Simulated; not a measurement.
# How long does BHLYP take for ZrN2H5Cl2F?

ZrN2H5Cl2F has 11 atoms, and is taken here as neutral and with spin multiplicity 1. A geometry optimisation at the BHLYP-D4/def2-SVP level (134 basis functions) finished in 41 s, on 4 threads of an Arm Neoverse V1. Every run below took under a minute.

Neighbour distances at the start include: Zr–Cl 2.38 Å, Zr–F 1.96 Å, Zr–N 2.01 Å, Cl–H 1.33 Å. No bond of normal length joins ZrN2H4ClF and HCl, which come within 2.11 Å. Geometry optimisation, run with an electronic-structure code. Settings: def2-SVP (134 functions); core potential. BHLYP-D4 took 41 s on 4 threads of an Arm Neoverse V1. Result: energy −1179.42990 hartree, dipole 3.05 D.

Neighbour distances at the start include: Zr–Cl 2.41 Å, Zr–F 1.96 Å, Zr–N 2.02 Å, Cl–H 1.32 Å. No bond of normal length joins ZrN2H4ClF and HCl, which come within 2.12 Å. Geometry optimisation, computed with an electronic-structure code. Settings: def2-SVP (134 functions); core potential. HF took 17 s on 2 threads of an AMD EPYC 9R45 (Zen 5). Result: energy −1176.58357 hartree, dipole 3.79 D.

The BHLYP-D4 run was launched with `dft run input.yaml --threads 4 --pin off --max-ram 5120MiB --backend cpu --events-out ev --progress --plain --runs-dir out`.

Each time is the wall time of a single run on a host shared with other jobs, which makes it rough. The program was a development build of December 2026, and later builds may differ in speed. Unless noted, its times include a search for a lower state from other starts. The results hold for the settings shown, and need not be converged.
